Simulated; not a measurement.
C4H8N2: results and run times by method

C4H8N2 (SMILES C=CC=C(N)N) has 14 atoms, and is taken here as neutral and with spin multiplicity 1. A run at the CCSD(T)/def2-SVP level (124 basis functions) finished in 41 s, on 2 threads of an Intel Xeon at 2.5 GHz (Skylake/Cascade Lake).

Neighbour distances: C–N 1.39 Å, C–C 1.35 to 1.44 Å, N–H 1.01 to 1.02 Å, C–H 1.09 to 1.10 Å. Single points, computed with an electronic-structure code. Each run used 2 threads of an Intel Xeon at 2.5 GHz (Skylake/Cascade Lake).

Method   Basis                       Energy (hartree)  Correlation energy (hartree)  HOMO–LUMO gap (eV)  Dipole (D)  Wall time  Notes
PBE0     def2-SVPD (184 functions)   −266.22751        –                             5.22                2.29        13 s       also forces
MP2      def2-TZVPP (298 functions)  −266.17077        −1.07229                      –                   –           23 s       6 frozen orbitals
CCSD(T)  def2-SVP (124 functions)    −265.75670        −0.95893                      –                   –           41 s       6 frozen orbitals

No ratio to PBE0/def2-SVPD is drawn for MP2/def2-TZVPP or CCSD(T)/def2-SVP, since the runs differ in settings.

Another geometry was used too. Neighbour distances: C–N 1.39 Å, C–C 1.33 to 1.43 Å, N–H 1.01 Å, C–H 1.08 Å. Single point, run with an electronic-structure code. Settings: def2-SVP (124 functions); no search from other starts. r²SCAN-D4 took 3.9 s on 2 threads of an Intel Xeon at 2.5 GHz (Skylake/Cascade Lake). Result: energy −266.35907 hartree, HOMO–LUMO gap 3.86 eV.

The CCSD(T)/def2-SVP run was launched with:
    dft run input.yaml --threads 2 --pin off --max-ram 5220MiB --events-out events.jsonl --progress --plain --runs-dir runs

Each time is the wall time of a single run on a host shared with other jobs, which makes it rough. The program was a development build of December 2026, and later builds may differ in speed. Unless noted, its times include a search for a lower state from other starts. The results hold for the settings shown, and need not be converged.
